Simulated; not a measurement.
# Timings for C2H7AlF3N: BLYP, CCSD(T) and more

C2H7AlF3N (SMILES C[NH+](C)[Al-]([F])([F])[F]) has 14 atoms, and is taken here as neutral and with spin multiplicity 1. A run at the CCSD(T)/def2-SVP level (137 basis functions) took 30 s, on 4 threads of an Arm Neoverse V2. Every run below took under a minute.

Neighbour distances include: Al–F 1.66 Å, Al–N 1.98 Å, C–N 1.47 Å, N–H 1.02 Å. Single points, computed with an electronic-structure code. Each run used 4 threads of an Arm Neoverse V2.

| Method | Basis | Energy (hartree) | Correlation energy (hartree) | HOMO–LUMO gap (eV) | Dipole (D) | Wall time | Notes |
| --- | --- | --- | --- | --- | --- | --- | --- |
| BLYP-D4 | def2-TZVPP (326 functions) | −677.55447 | – | 7.35 | – | 4.1 s |  |
| revPBE-D4 | def2-TZVPP (326 functions) | −677.43545 | – | 7.42 | – | 4.1 s |  |
| B97M-V | def2-TZVPP (326 functions) | −677.44377 | – | 8.14 | – | 17 s |  |
| r²SCAN-D4 | def2-TZVPP (326 functions) | −677.39621 | – | 8.42 | 6.31 | 9.5 s | also forces |
| HSE06-D4 | def2-TZVPP (326 functions) | −677.03548 | – | 9.12 | – | 7.0 s |  |
| PBE0-D4 | def2-TZVPP (326 functions) | −677.06234 | – | 9.89 | – | 6.5 s |  |
| r²SCANh-D4 | def2-TZVPP (326 functions) | −677.37303 | – | 9.29 | – | 11 s |  |
| PBE-QIDH | def2-TZVPP (326 functions) | −676.92530 | – | – | – | 13 s | 11 frozen orbitals |
| MP2 | def2-TZVPP (326 functions) | −676.38934 | −1.40532 | – | – | 8.5 s | 11 frozen orbitals |
| RPA@PBE | def2-TZVPP (326 functions) | −677.09242 | −2.18802 | – | – | 13 s | 11 frozen orbitals |
| CCSD(T) | def2-SVP (137 functions) | −675.51795 | −1.15553 | – | – | 30 s | 11 frozen orbitals |

With matching settings and hardware, PBE-QIDH/def2-TZVPP took about 3.2 times as long as BLYP-D4/def2-TZVPP, MP2/def2-TZVPP about 2.1 times and RPA@PBE/def2-TZVPP about 3.2 times. No ratio to BLYP-D4/def2-TZVPP is drawn for r²SCAN-D4/def2-TZVPP or CCSD(T)/def2-SVP, since the runs differ in settings.

The CCSD(T)/def2-SVP run was launched with `dft run in.yaml --threads 4 --pin off --events-out ev --progress --plain --max-ram 11315MiB`.

Times are wall-clock times, each measured once on a shared host, where other jobs can slow it. The program was a development build of December 2026, and later builds may differ in speed. Unless noted, its times include a search for a lower state from other starts. Results belong to these settings; their convergence is not shown here.
